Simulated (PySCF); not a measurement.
# How long does B3LYP take for C8H8La?

C8H8La has 17 atoms, and is taken here with a charge of −1 and with spin multiplicity 1. A run at the B3LYP level (185 basis functions) finished in 8.0 s in PySCF, on 4 threads of an AMD EPYC 9R45 (Zen 5), building on an earlier run. Every run below took under a minute.

Neighbour distances: La–C 2.74 Å, C–C 1.46 Å, C–H 1.10 Å. Single points with forces, computed with PySCF 2.14.0. Settings: La lcecp-1-SVP with ECP46, C def2-SVP, H def2-SVP (185 functions); density fitting; started from an earlier run. Each run used 4 threads of an AMD EPYC 9R45 (Zen 5).
- BP86: 8.1 s; energy −340.95014 hartree, HOMO–LUMO gap 0.83 eV
- r²SCAN: 12 s; energy −340.70447 hartree, HOMO–LUMO gap 1.17 eV
- B3LYP: 8.0 s; energy −340.87940 hartree, HOMO–LUMO gap 1.84 eV
- PBE0: 8.2 s; energy −340.51128 hartree, HOMO–LUMO gap 2.28 eV

No ratio to BP86 is drawn for r²SCAN, B3LYP or PBE0, because of a start from an earlier run. The highest filled level lies above zero in at least one run, where the extra charge is then held only by the finite basis.

The B3LYP run was launched with `OMP_NUM_THREADS=4 python run.py`.

Each time is the wall time of a single run on a host shared with other jobs, which makes it rough. The results hold for the settings shown, and need not be converged.
